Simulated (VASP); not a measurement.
# Timings for PaAg: PBE, r²SCAN and more

The system is a crystal of composition PaAg. A run at the r²SCAN level (2 atoms, 10×10×10 k mesh) took 17 min in VASP, with 1 MPI rank on an Intel Xeon.

Cell: 2 atoms, space group Pm-3m, edges of 3.622 Å, angles of 90°, 23.76 Å³ per atom. Single points with populations, run with VASP 6.6.1. Settings: plane waves to 500 eV with PAW (Ag, Pa); a 10×10×10 k mesh; spin-polarised.

| Method | Gap (eV) | Pressure (GPa) | Net moment (μB) | Wall time | Hardware | Notes |
| --- | --- | --- | --- | --- | --- | --- |
| PBE | none | −1.9 | 0.28 | 1.8 min | 1 MPI rank, AMD EPYC (Zen 5) | also fields on a grid |
| PBEsol | none | −6.6 | 0.45 | 1.7 min | 1 MPI rank, Intel Xeon |  |

No cost ratio is given, since the runs differ in hardware and settings.

Another cell: 2 atoms, space group Pm-3m, edges of 3.636 Å, angles of 90°, 24.04 Å³ per atom. Single point with populations, run with VASP 6.6.1. Settings: plane waves to 800 eV with PAW (Ag, Pa); a 10×10×10 k mesh; spin-polarised. r²SCAN took 17 min with 1 MPI rank on an Intel Xeon. Result: no gap, pressure −1.1 GPa, net moment 1.73 μB.

The time of r²SCAN includes a first step with PBE, which took 7.4 min.

Each step of the r²SCAN run was launched with `mpirun -np 1 vasp_std > vasp.out`.

Each time is the wall time of a single run on a shared host, where other jobs can slow it. Results belong to these settings; their convergence is not shown here.
